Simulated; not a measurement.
# SnN2H4F2 at 11 levels of theory: results, times and hardware

SnN2H4F2 (SMILES [NH2][Sn]([NH2])([F])[F]) has 9 atoms, and is taken here as neutral and with spin multiplicity 1. A run at the CCSD(T)/def2-TZVPP level (230 basis functions) took 4.2 min, on 4 threads of an Arm Neoverse V1. Every run below took under five minutes.

Neighbour distances: Sn–F 1.91 Å, Sn–N 1.99 Å, N–H 1.01 Å. Single points, run with an electronic-structure code. Settings: core potential. Hardware for each run: 4 threads of an Arm Neoverse V1.

| Method | Basis | Energy (hartree) | Correlation energy (hartree) | HOMO–LUMO gap (eV) | Dipole (D) | Wall time | Notes |
| --- | --- | --- | --- | --- | --- | --- | --- |
| LDA | def2-TZVPP (230 functions) | −523.61524 | – | 4.27 | – | 1.1 s |  |
| revPBE-D4 | def2-TZVPP (230 functions) | −526.08895 | – | 4.44 | – | 1.9 s |  |
| B97M-V | def2-TZVPP (230 functions) | −526.04193 | – | 4.99 | – | 8.0 s |  |
| r²SCAN-D4 | def2-TZVPP (230 functions) | −526.07359 | – | 5.02 | 2.49 | 4.3 s | also forces |
| HSE06-D4 | def2-TZVPP (230 functions) | −525.80706 | – | 6.10 | – | 2.9 s |  |
| PBE0-D4 | def2-TZVPP (230 functions) | −525.82259 | – | 6.88 | – | 2.7 s |  |
| ωB97X-V | def2-TZVPP (230 functions) | −526.01148 | – | 11.51 | – | 7.5 s |  |
| PBE-QIDH | def2-TZVPP (230 functions) | −525.58743 | – | – | – | 5.5 s | 8 frozen orbitals |
| MP2 | def2-QZVPP (430 functions) | −525.25540 | −1.55042 | – | – | 18 s | 8 frozen orbitals |
| RPA@PBE | def2-TZVPP (230 functions) | −525.47739 | −1.86778 | – | – | 6.5 s | 8 frozen orbitals |
| CCSD(T) | def2-TZVPP (230 functions) | −524.98590 | −1.29993 | – | – | 4.2 min | 8 frozen orbitals |

At the same numerical settings on the same kind of machine, PBE-QIDH/def2-TZVPP took about 4.8 times as long as LDA/def2-TZVPP, RPA@PBE/def2-TZVPP about 5.7 times and CCSD(T)/def2-TZVPP about 220 times. No ratio to LDA/def2-TZVPP is drawn for r²SCAN-D4/def2-TZVPP or MP2/def2-QZVPP, since the runs differ in settings.

The CCSD(T)/def2-TZVPP run was launched with `dft run in.yaml --threads 4 --pin off --events-out ev --progress --plain --max-ram 10444MiB`.

Times are wall-clock times, each measured once on a host shared with other jobs, which makes it rough. The program was a development build of December 2026, and later builds may differ in speed. Unless noted, its times include a search for a lower state from other starts. Results belong to these settings; their convergence is not shown here.
